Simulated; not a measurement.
# The cost of calculations on YW2AgO8

The system is a periodic cell of composition YW2AgO8. A run at the r²SCAN level (24 atoms, 3×3×4 k mesh) finished in 2.2 min, on 1 thread of an Arm Neoverse V1. Every run below took under five minutes.

Cell: 24 atoms, space group C2/m, edges of 7.407, 7.407 and 7.330 Å, angles of 114.3°, 114.3° and 94.1°, 13.33 Å³ per atom. Single points with forces, stress, populations and field gradients, run with an electronic-structure code. Settings: a 3×3×4 k mesh; no spin polarisation. Hardware for each run: 1 thread of an Arm Neoverse V1.
- PBE (plane waves to 420 eV with PAW): 72 s; gap 2.85 eV, pressure −5.4 GPa, largest force 1.049 eV/Å
- r²SCAN (plane waves to 500 eV with PAW): 2.2 min; gap 3.16 eV, pressure −10.6 GPa, largest force 1.591 eV/Å

No ratio is drawn from the two times, since the runs differ in settings. The forces show that the atoms are well away from equilibrium.

The r²SCAN run was launched with `dft run input.yaml --threads 1 --pin off --max-ram 2560MiB --backend cpu --events-out ev --progress --plain --runs-dir out`.

Times are wall-clock times, each measured once on a shared host, where other jobs can slow it. The program was a development build of December 2026, and later builds may differ in speed. Gaps are read on the k mesh, which can miss the band edges. Results belong to these settings; their convergence is not shown here.
